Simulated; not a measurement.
# Timings for C6H7Br3Ti: PBE, PBE-QIDH and more

C6H7Br3Ti has 17 atoms, and is taken here with a charge of +1 and with spin multiplicity 2. A run at the PBE-QIDH/def2-TZVP level (417 basis functions) finished in 11 s, on one NVIDIA H100 GPU and 2 threads of an AMD EPYC 7R13 (Zen 3), building on an earlier run.

Neighbour distances: Ti–Br 2.38 Å, Ti–C 2.35 to 2.36 Å, C–C 1.42 to 1.49 Å, C–H 1.09 to 1.10 Å. Single points, run with an electronic-structure code. Settings: def2-TZVP (417 functions); unrestricted; no search from other starts; density fitting. Each run used one NVIDIA H100 GPU and 2 threads of an AMD EPYC 7R13 (Zen 3).
- PBE-D4 (started from an earlier run): 8.5 s; energy −8803.14038 hartree
- PBE0-D4: 15 s; energy −8803.42228 hartree
- PBE-QIDH (38 frozen orbitals; started from an earlier run): 11 s; energy −8802.30637 hartree

No ratio to PBE-D4 is drawn for PBE0-D4 or PBE-QIDH, because of different settings or a start from an earlier run.

The PBE-QIDH run was launched with `dft run in.yaml --threads 2 --pin off --events-out ev --progress --plain --max-ram 32768MiB --backend cuda --devices 0, --max-vram 18GiB`.

Each time is the wall time of a single run on a shared host, where other jobs can slow it. Other jobs may have used the GPU too. The program was a development build of December 2026, and later builds may differ in speed. Results belong to these settings; their convergence is not shown here.
